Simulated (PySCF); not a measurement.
What mPW1PW91 and PBE0 cost for C8H14N2Si

C8H14N2Si (SMILES [SiH3]n1ccnc1C1CCCC1) has 25 atoms, and is taken here as neutral and with spin multiplicity 1. A run at the PBE0/def2-SVP level (228 basis functions) finished in 24 s in PySCF, on 1 thread of an AMD EPYC 7B13 (Zen 3).

Neighbour distances include: Si–N 1.75 Å, C–N 1.30 to 1.38 Å, C–C 1.36 to 1.55 Å, Si–H 1.46 Å. NMR calculation, computed with PySCF 2.14.0 (with in-house routines). Settings: 6-31G* (186 functions); density fitting. mPW1PW91 took 38 s on 1 thread of an AMD EPYC 7B13 (Zen 3). Result: mean C shielding 127.0 ppm, mean H shielding 28.98 ppm, HOMO–LUMO gap 6.57 eV.

The geometry is the same as above. Single point, run with PySCF 2.14.0 (with in-house routines). Settings: def2-SVP (228 functions); density fitting. PBE0 took 24 s on 1 thread of an AMD EPYC 7B13 (Zen 3). Result: energy −711.27819 hartree, HOMO–LUMO gap 6.76 eV, dipole 3.00 D.

Each time is the wall time of a single run on a host shared with other jobs, which makes it rough. Results belong to these settings; their convergence is not shown here.
